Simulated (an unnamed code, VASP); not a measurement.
# What LDA and r²SCAN cost for CaBSiHO5

The system is a periodic cell of composition CaBSiHO5. A run at the r²SCAN level (36 atoms, 5×3×3 k mesh) finished in 28 s in the unnamed code, on 8 threads of an Arm Neoverse V1.

Cell: 36 atoms, space group P2_1/c, edges of 4.839, 7.620 and 9.646 Å, angles of 90°, 90.1° and 90°, 9.88 Å³ per atom. Single points with forces, stress and field gradients, computed with the unnamed code. Settings: a 5×3×3 k mesh; no spin polarisation. Hardware for each run: 8 threads of an Arm Neoverse V1.

| Method | Basis | Gap (eV) | Pressure (GPa) | Largest force (eV/Å) | Wall time | Notes |
| --- | --- | --- | --- | --- | --- | --- |
| LDA | PAW (an earlier set), 420 eV | 5.34 | −5.8 | 0.307 | 18 s | also populations and fields on a grid |
| PBEsol | PAW with unfrozen cores, 840 eV | 5.43 | −1.0 | 0.047 | 2.2 min |  |
| r²SCAN | PAW (an earlier set), 500 eV | 6.19 | −2.1 | 0.641 | 28 s | also populations |

No ratio to LDA is drawn for r²SCAN, since the runs differ in settings.

Another cell: 36 atoms, space group P2_1/c, edges of 4.902, 7.703 and 9.717 Å, angles of 90°, 90.2° and 90°, 10.19 Å³ per atom. Single point with forces, stress and field gradients, run with VASP 6.6.1. Settings: plane waves to 580 eV with PAW (B, Ca_sv, H, O, Si); a 4×3×2 k mesh; no spin polarisation; r²SCAN on one NVIDIA H100 GPU and 4 MPI ranks on an AMD EPYC 7R13 (Zen 3). Result: gap 5.99 eV, pressure −4.8 GPa, largest force 0.500 eV/Å.

The forces show that the atoms are well away from equilibrium.

The r²SCAN (unnamed code) run was launched with `dft run input.yaml --threads 8 --pin off --max-ram 20480MiB --backend cpu --events-out ev --progress --plain --runs-dir out`.

Times are wall-clock times, each measured once on a shared host, where other jobs can slow it. The times of the unnamed code are those of a development build of December 2026. Gaps are read on the k mesh, which can miss the band edges. Results belong to these settings; their convergence is not shown here.
